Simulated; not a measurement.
How long does B3LYP take for AlN3H7Cl?

AlN3H7Cl has 12 atoms, and is taken here as neutral and with spin multiplicity 1. A geometry optimisation at the B3LYP-D4/6-31G* level (97 basis functions) needed 47 s, on 2 threads of an Arm Neoverse V1. Every run below took under a minute.

Neighbour distances at the start: Al–Cl 2.21 Å, Al–N 1.77 Å, N–H 1.01 to 1.02 Å. No bond of normal length joins AlN2H4Cl and NH3, which come within 2.63 Å. Geometry optimisation, computed with an electronic-structure code. Settings: 6-31G* (97 functions). B3LYP-D4 took 47 s on 2 threads of an Arm Neoverse V1. Result: energy −871.28941 hartree, dipole 4.67 D.

Neighbour distances at the start: Al–Cl 2.21 Å, Al–N 1.78 Å, N–H 1.02 to 1.04 Å. No bond of normal length joins AlN2H4Cl and NH3, which come within 2.57 Å. Geometry optimisation, run with an electronic-structure code. Settings: def2-SVP (113 functions). PBE-D4 took 16 s on 4 threads of an Arm Neoverse V1. Result: energy −870.40542 hartree, dipole 4.28 D.

The B3LYP-D4/6-31G* run was launched with:
    dft run input.yaml --threads 2 --pin off --max-ram 3072MiB --backend cpu --events-out ev --progress --plain --runs-dir out

Times are wall-clock times, each measured once on a host shared with other jobs, which makes it rough. The times of the program are those of a development build of December 2026. Unless noted, its times include a search for a lower state from other starts. The results hold for the settings shown, and need not be converged.
